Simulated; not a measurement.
# How long does CCSD(T) take for Ga2P2H4F4?

Ga2P2H4F4 has 12 atoms, and is taken here as neutral and with spin multiplicity 1. A run at the CCSD(T)/def2-SVP level (176 basis functions) finished in 2.1 min, on 4 threads of an Arm Neoverse V1, building on an earlier run. Every run below took under five minutes.

Neighbour distances: Ga–P 2.43 Å, Ga–F 1.77 Å, P–H 1.42 Å. Single points, run with an electronic-structure code. Settings: no search from other starts. Hardware for each run: 4 threads of an Arm Neoverse V1.

| Method | Basis | Energy (hartree) | Correlation energy (hartree) | HOMO–LUMO gap (eV) | Wall time | Notes |
| --- | --- | --- | --- | --- | --- | --- |
| PBE-D4 | def2-TZVP (318 functions) | −4933.36841 | – | 4.26 | 6.0 s | started from an earlier run |
| r²SCAN-D4 | def2-TZVP (318 functions) | −4934.40843 | – | 4.68 | 12 s | started from an earlier run |
| HF | 6-31G (124 functions) | −4927.46991 | – | 12.61 | 1.7 s |  |
| HSE06-D4 | def2-TZVP (318 functions) | −4933.46903 | – | 5.48 | 14 s | started from an earlier run |
| LC-ωPBE | def2-TZVP (318 functions) | −4933.71430 | – | 10.96 | 8.5 s | started from an earlier run |
| r²SCANh-D4 | def2-TZVP (318 functions) | −4934.35939 | – | 5.41 | 20 s | started from an earlier run |
| MP2 | def2-TZVP (318 functions) | −4930.25118 | −1.74968 | – | 15 s | 32 frozen orbitals; started from an earlier run |
| RPA@PBE | def2-TZVP (318 functions) | −4931.03871 | −2.69689 | – | 16 s | 32 frozen orbitals; started from an earlier run |
| CCSD(T) | def2-SVP (176 functions) | −4928.72839 | −1.46893 | – | 2.1 min | 32 frozen orbitals; started from an earlier run |

No ratio to PBE-D4/def2-TZVP is drawn for the higher levels, because of different settings or a start from an earlier run.

The CCSD(T)/def2-SVP run was launched with `dft run in.yaml --threads 4 --pin off --events-out ev --progress --plain --max-ram 4787MiB`.

Times are wall-clock times, each measured once on a shared host, where other jobs can slow it. The times of the program are those of a development build of December 2026. The results hold for the settings shown, and need not be converged.
